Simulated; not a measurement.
# BaIr2C2: results and run times by method

The system is a crystal of composition BaIr2C2. A run at the r²SCAN level (5 atoms, 10×10×10 k mesh) finished in 1.7 min, on 1 thread of an Intel Xeon Platinum 8375C (Ice Lake), building on an earlier run.

Cell: 5 atoms, space group I4/mmm, edges of 3.663, 3.663 and 6.384 Å, angles of 73.3°, 73.3° and 90°, 15.65 Å³ per atom. Single point with forces, stress, bands on a path, DOS, Bader charges, populations and fields on a grid, computed with an electronic-structure code. Settings: plane waves to 500 eV with PAW; a 10×10×10 k mesh; no spin polarisation; started from an earlier run. r²SCAN took 1.7 min on 1 thread of an Intel Xeon Platinum 8375C (Ice Lake). Result: no gap, pressure 1.0 GPa, largest force 2.264 eV/Å.

The forces show that the atoms are well away from equilibrium.

Another cell: 5 atoms, space group I4/mmm, edges of 3.950, 3.950 and 6.370 Å, angles of 71.9°, 71.9° and 90°, 17.87 Å³ per atom. Single point with forces, stress, bands on a path, DOS, Bader charges, populations and fields on a grid, computed with an electronic-structure code. Settings: plane waves to 420 eV with fully relativistic PAW; a 6×6×6 k mesh; noncollinear spin; started from an earlier run. PBE+SOC took 2.5 min on 2 threads of an Arm Neoverse V2. Result: no gap, pressure −19.9 GPa, largest force 4.460 eV/Å.

The forces show that the atoms are well away from equilibrium.

The r²SCAN run was launched with `dft run input.yaml --threads 1 --pin off --max-ram 2560MiB --backend cpu --events-out ev --progress --plain --runs-dir out`.

Each time is the wall time of a single run on a shared host, where other jobs can slow it. The times of the program are those of a development build of December 2026. Some runs may not have reached the lowest state. Results belong to these settings; their convergence is not shown here.
